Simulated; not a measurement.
# Timings for Nb4Al2F: PBE and r²SCAN

The system is a crystal of composition Nb4Al2F. A run at the r²SCAN level (7 atoms, 12×12×12 k mesh) took 3.6 min, on 1 thread of an AMD EPYC 9R45 (Zen 5). Every run below took under five minutes.

Cell: 7 atoms, space group Fmmm, edges of 15.448, 15.407 and 2.781 Å, angles of 85.7°, 84° and 10.3°, 16.68 Å³ per atom. Single points with forces, stress, bands on a path, DOS, Bader charges, populations and fields on a grid, run with an electronic-structure code. Settings: a 12×12×12 k mesh; no spin polarisation. Hardware for each run: 1 thread of an AMD EPYC 9R45 (Zen 5).
- PBE (plane waves to 420 eV with PAW): 2.4 min; no gap, pressure 0.0 GPa, largest force 0.001 eV/Å
- r²SCAN (plane waves to 500 eV with PAW): 3.6 min; no gap, pressure −1.8 GPa, largest force 0.101 eV/Å

No ratio is drawn from the two times, since the runs differ in settings.

The r²SCAN run was launched with `dft run input.yaml --threads 1 --pin off --max-ram 2560MiB --backend cpu --events-out ev --progress --plain --runs-dir out`.

Times are wall-clock times, each measured once on a shared host, where other jobs can slow it. The program was a development build of December 2026, and later builds may differ in speed. The results hold for the settings shown, and need not be converged.
